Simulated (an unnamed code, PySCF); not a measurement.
# Timings for C6H6F2: r²SCAN and more

C6H6F2 (SMILES FC1=C(F)CCC=C1) has 14 atoms, and is taken here as neutral and with spin multiplicity 1.

Neighbour distances: C–F 1.35 Å, C–C 1.33 to 1.53 Å, C–H 1.08 to 1.10 Å. Single points, run with the unnamed code. Each one ran with 2 threads of an AMD EPYC (Zen 3).

| Method | Basis | Energy (hartree) | HOMO–LUMO gap (eV) | Wall time | Notes |
| --- | --- | --- | --- | --- | --- |
| r²SCAN-D4 | def2-SVP (142 functions) | −431.34318 | 3.69 | 7.8 s | no search from other starts |
| HF | STO-3G (46 functions) | −423.95602 | – | 1.2 s |  |

No ratio is drawn from the two times, since the runs differ in settings.

Another geometry was used too. Neighbour distances: C–F 1.33 Å, C–C 1.34 to 1.53 Å, C–H 1.09 to 1.11 Å. NMR calculation, run with PySCF 2.14.0 (with in-house routines). Settings: pcSseg-1 (166 functions); density fitting; B3LYP on 1 thread of an Arm Neoverse N1. Result: mean C shielding 76.0 ppm, mean H shielding 27.92 ppm, HOMO–LUMO gap 4.91 eV.

The r²SCAN-D4/def2-SVP run was launched with `dft run input.yaml --threads 2 --pin off --max-ram 5220MiB --events-out events.jsonl --progress --plain --runs-dir runs`.

Times are wall-clock times, each measured once on a host shared with other jobs, which makes it rough. The unnamed code was a development build of December 2026, and later builds may differ in speed. Unless noted, its times include a search for a lower state from other starts. Results belong to these settings; their convergence is not shown here.
